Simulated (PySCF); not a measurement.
# How long does PBE0 take for C5H5NO2?

C5H5NO2 (SMILES COC(=O)C=CC#N) has 13 atoms, and is taken here as neutral and with spin multiplicity 1. A run at the PBE0/def2-SVP level (137 basis functions) finished in 5.5 s in PySCF, on 1 thread of an Arm Neoverse V2.

Neighbour distances: C–O 1.21 to 1.42 Å, C–N 1.15 Å, C–C 1.34 to 1.48 Å, C–H 1.08 to 1.09 Å. Single points, run with PySCF 2.14.0 (with in-house routines). Settings: density fitting. Each run used 1 thread of an Arm Neoverse V2.
- OPBE (6-31+G*, 154 functions; continuum solvent, acetonitrile): 7.7 s; energy −398.54406 hartree, HOMO–LUMO gap 3.52 eV, dipole 5.26 D
- PBE0 (def2-SVP, 137 functions; continuum solvent, tetrahydrofuran): 5.5 s; energy −397.96930 hartree, HOMO–LUMO gap 6.03 eV, dipole 4.82 D

No ratio is drawn from the two times, since the runs differ in settings.

Each time is the wall time of a single run on a shared host, where other jobs can slow it. The results hold for the settings shown, and need not be converged.
